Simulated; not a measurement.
The cost of calculations on C3H5KZn

C3H5KZn has 10 atoms, and is taken here as neutral and with spin multiplicity 1. A run at the r²SCAN-D4/def2-SVP level (122 basis functions) took 3.9 s, on 2 threads of an Arm Neoverse V1. Every run below took under ten seconds.

Neighbour distances: K–Zn 2.98 Å, C–C 1.30 Å, K–H 1.81 Å, C–H 1.08 Å. No bond of normal length joins C3H4 and KZnH, which come within 2.22 Å. Single points, computed with an electronic-structure code. Each one ran with 2 threads of an Arm Neoverse V1.

Method     Basis                     Energy (hartree)  Wall time  Notes
r²SCAN-D4  def2-SVP (122 functions)  −2495.93937       3.9 s      no search from other starts
HF         STO-3G (51 functions)     −2465.18018       1.6 s

No cost ratio is given, since the runs differ in settings.

The r²SCAN-D4/def2-SVP run was launched with:
    dft run input.yaml --threads 2 --pin off --max-ram 4350MiB --events-out events.jsonl --progress --plain --runs-dir runs

Times are wall-clock times, each measured once on a shared host, where other jobs can slow it. The times of the program are those of a development build of December 2026. Unless noted, its times include a search for a lower state from other starts. The results hold for the settings shown, and need not be converged.
